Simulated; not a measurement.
# Ta16N14O: results and run times by method

The system is a supercell of composition Ta16N14O. A run at the r²SCAN level (31 atoms, 3×3×3 k mesh) finished in 18 s, on 8 threads of an Intel Xeon Platinum 8488C (Sapphire Rapids). Every run below took under a minute.

Cell: 31 atoms, edges of 7.648 Å, angles of 109.5°, 11.11 Å³ per atom. Single points with forces, computed with an electronic-structure code. Settings: no spin polarisation. Each run used 8 threads of an Intel Xeon Platinum 8488C (Sapphire Rapids).

| Method | Basis | k mesh | Gap (eV) | Largest force (eV/Å) | Wall time |
| --- | --- | --- | --- | --- | --- |
| PBE | PAW (an earlier set), 420 eV | 4×4×4 | none | 0.192 | 30 s |
| PBEsol | PAW (an earlier set), 420 eV | 3×3×3 | none | 0.124 | 12 s |
| r²SCAN | PAW (an earlier set), 500 eV | 3×3×3 | none | 0.407 | 18 s |

No ratio to PBE is drawn for r²SCAN, since the runs differ in settings.

The r²SCAN run was launched with `dft run input.yaml --threads 8 --pin off --max-ram 18841MiB --backend cpu --events-out ev --progress --plain --runs-dir out`.

Each time is the wall time of a single run on a shared host, where other jobs can slow it. The program was a development build of December 2026, and later builds may differ in speed. Results belong to these settings; their convergence is not shown here.
